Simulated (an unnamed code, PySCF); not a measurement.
# C6H7BN2 at 4 levels of theory: results, times and hardware

C6H7BN2 (SMILES [BH3-][n+]1ccccc1C#N) has 16 atoms, and is taken here as neutral and with spin multiplicity 1. A run at the CCSD(T)/def2-SVP level (161 basis functions) needed 68 s in the unnamed code, on 4 threads of an Arm Neoverse V1.

Neighbour distances include: C–N 1.16 to 1.36 Å, C–C 1.39 to 1.44 Å, B–N 1.62 Å, C–H 1.09 Å. Single points, run with the unnamed code. Each one ran with 4 threads of an Arm Neoverse V1.

| Method | Basis | Energy (hartree) | Correlation energy (hartree) | Wall time | Notes |
| --- | --- | --- | --- | --- | --- |
| MP2 | def2-TZVPP (377 functions) | −366.41168 | −1.44986 | 17 s | 9 frozen orbitals |
| CCSD(T) | def2-SVP (161 functions) | −365.85700 | −1.30082 | 68 s | 9 frozen orbitals |

No cost ratio is given, since the runs differ in settings.

Another geometry was used too. Neighbour distances include: C–N 1.16 to 1.35 Å, B–N 1.60 Å, C–C 1.39 to 1.44 Å, C–H 1.09 Å. NMR calculation, run with PySCF 2.14.0 (with in-house routines). Settings: pcSseg-1 (188 functions); density fitting; ωB97X-D. Result: mean C shielding 45.7 ppm, mean H shielding 25.37 ppm, HOMO–LUMO gap 8.25 eV.

Another geometry was used too. Neighbour distances include: C–N 1.15 to 1.34 Å, C–C 1.38 to 1.42 Å, B–N 1.55 Å, C–H 1.08 Å. Single point, computed with the unnamed code. Settings: def2-SVP (161 functions); no search from other starts. r²SCAN-D4 took 2.2 s on 4 threads of an Arm Neoverse V1. Result: energy −366.68450 hartree.

The CCSD(T)/def2-SVP run was launched with `dft run input.yaml --threads 4 --pin off --max-ram 7830MiB --events-out events.jsonl --progress --plain --runs-dir runs`.

Each time is the wall time of a single run on a host shared with other jobs, which makes it rough. The times of the unnamed code are those of a development build of December 2026. Unless noted, its times include a search for a lower state from other starts. The results hold for the settings shown, and need not be converged.
